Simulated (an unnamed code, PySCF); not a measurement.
# How long does CCSD(T) take for C4H3NO2S?

C4H3NO2S (SMILES O=Cc1cc(S)on1) has 11 atoms, and is taken here as neutral and with spin multiplicity 1. A run at the CCSD(T)/def2-SVP level (131 basis functions) finished in 1.9 min in the unnamed code, on 2 threads of an AMD EPYC (Zen 3).

Neighbour distances include: C–S 1.74 Å, N–O 1.36 Å, C–O 1.20 to 1.34 Å, C–N 1.31 Å. Single points, computed with the unnamed code. Hardware for each run: 2 threads of an AMD EPYC (Zen 3).

| Method | Basis | Energy (hartree) | Correlation energy (hartree) | Wall time | Notes |
| --- | --- | --- | --- | --- | --- |
| MP2 | def2-TZVPP (301 functions) | −756.44259 | −1.45014 | 55 s | 12 frozen orbitals |
| CCSD(T) | def2-SVP (131 functions) | −755.67981 | −1.24828 | 1.9 min | 12 frozen orbitals |

No cost ratio is given, since the runs differ in settings.

Another geometry was used too. Neighbour distances include: C–S 1.74 Å, N–O 1.34 Å, C–O 1.20 to 1.35 Å, C–N 1.32 Å. TDDFT calculation with polarisability and fields on a grid, run with PySCF 2.14.0 (with in-house routines). Settings: def2-SVPD (197 functions); density fitting; ωB97X-D (8 singlets and 3 triplets). Result: lowest singlet excitation 3.91 eV, HOMO–LUMO gap 8.69 eV.

Another geometry was used too. Neighbour distances include: C–S 1.74 Å, N–O 1.34 Å, C–O 1.20 to 1.34 Å, C–N 1.32 Å. Single point, computed with the unnamed code. Settings: def2-SVP (131 functions); no search from other starts. r²SCAN-D4 took 11 s on 2 threads of an AMD EPYC (Zen 3). Result: energy −756.93343 hartree, HOMO–LUMO gap 3.47 eV.

The CCSD(T)/def2-SVP run was launched with `dft run input.yaml --threads 2 --pin off --max-ram 5220MiB --events-out events.jsonl --progress --plain --runs-dir runs`.

Each time is the wall time of a single run on a host shared with other jobs, which makes it rough. The unnamed code was a development build of December 2026, and later builds may differ in speed. Unless noted, its times include a search for a lower state from other starts. Results belong to these settings; their convergence is not shown here.
